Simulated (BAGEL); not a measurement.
The cost of calculations on C4H4N

C4H4N has 9 atoms, and is taken here with a charge of +1 and with spin multiplicity 1. A run at the B3LYP/6-31G* level (78 basis functions) took 28 s in BAGEL, on 1 thread of an AMD EPYC 7571. Every run below took under a minute.

Neighbour distances: C–N 1.15 Å, C–C 1.36 to 1.40 Å, C–H 1.08 Å. Single points, run with BAGEL 1.2.2. Settings: 6-31G* (78 functions); density fitting with qzvpp-jkfit. Hardware for each run: 1 thread of an AMD EPYC 7571.

Method  Energy (hartree)  HOMO–LUMO gap (eV)  Wall time
HF      −207.89418        10.41               3.9 s
B3LYP   −209.18926        4.13                28 s
PBE0    −208.92908        4.51                25 s

At the same numerical settings on the same kind of machine, PBE0 took about 6.4 times as long as HF.

The B3LYP run was launched with:
    BAGEL_NUM_THREADS=1 BAGEL job.json > job.out

Each time is the wall time of a single run on a host shared with other jobs, which makes it rough. The results hold for the settings shown, and need not be converged.
